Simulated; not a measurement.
# Timings for C4H2Se: PBE, PBE0 and more

C4H2Se has 7 atoms, and is taken here as neutral and with spin multiplicity 3, which need not be its ground state. A run at the PBE0-D4/def2-TZVP level (184 basis functions) finished in 11 s, on 4 threads of an Arm Neoverse V1.

Neighbour distances: C–Se 1.83 Å, C–C 1.21 Å, C–H 1.08 Å. Single points, computed with an electronic-structure code. Settings: def2-TZVP (184 functions); unrestricted; no search from other starts. Each run used 4 threads of an Arm Neoverse V1.

| Method | Energy (hartree) | Wall time | Notes |
| --- | --- | --- | --- |
| PBE-D4 | −2554.38146 | 3.7 s | started from an earlier run |
| r²SCAN-D4 | −2554.82432 | 8.5 s | started from an earlier run |
| PBE0-D4 | −2554.44916 | 11 s |  |

No ratio to PBE-D4 is drawn for r²SCAN-D4 or PBE0-D4, because of different settings or a start from an earlier run.

The PBE0-D4 run was launched with `dft run in.yaml --threads 4 --pin off --events-out ev --progress --plain --max-ram 3916MiB`.

Each time is the wall time of a single run on a shared host, where other jobs can slow it. The program was a development build of December 2026, and later builds may differ in speed. The results hold for the settings shown, and need not be converged.
